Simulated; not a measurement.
# AlBSe2: results and run times by method

AlBSe2 (SMILES [Se]=[b-]1[Al+][se]1) has 4 atoms, and is taken here as neutral and with spin multiplicity 3, which need not be its ground state. A run at the r²SCAN-D4/def2-SVP level (96 basis functions) took 6.9 s, on 2 threads of an Arm Neoverse N1. Every run below took under ten seconds.

Neighbour distances: Al–Se 2.32 Å, B–Se 1.78 to 2.17 Å, Al–B 2.09 Å. Single points, computed with an electronic-structure code. Settings: unrestricted. Hardware for each run: 2 threads of an Arm Neoverse N1.
- r²SCAN-D4 (def2-SVP, 96 functions; no search from other starts): 6.9 s; energy −5069.65793 hartree
- HF (STO-3G, 50 functions): 7.2 s; energy −5010.47917 hartree

No cost ratio is given, since the runs differ in settings.

The r²SCAN-D4/def2-SVP run was launched with `dft run input.yaml --threads 2 --pin off --max-ram 4350MiB --events-out events.jsonl --progress --plain --runs-dir runs`.

Each time is the wall time of a single run on a shared host, where other jobs can slow it. The times of the program are those of a development build of December 2026. Unless noted, its times include a search for a lower state from other starts. The results hold for the settings shown, and need not be converged.
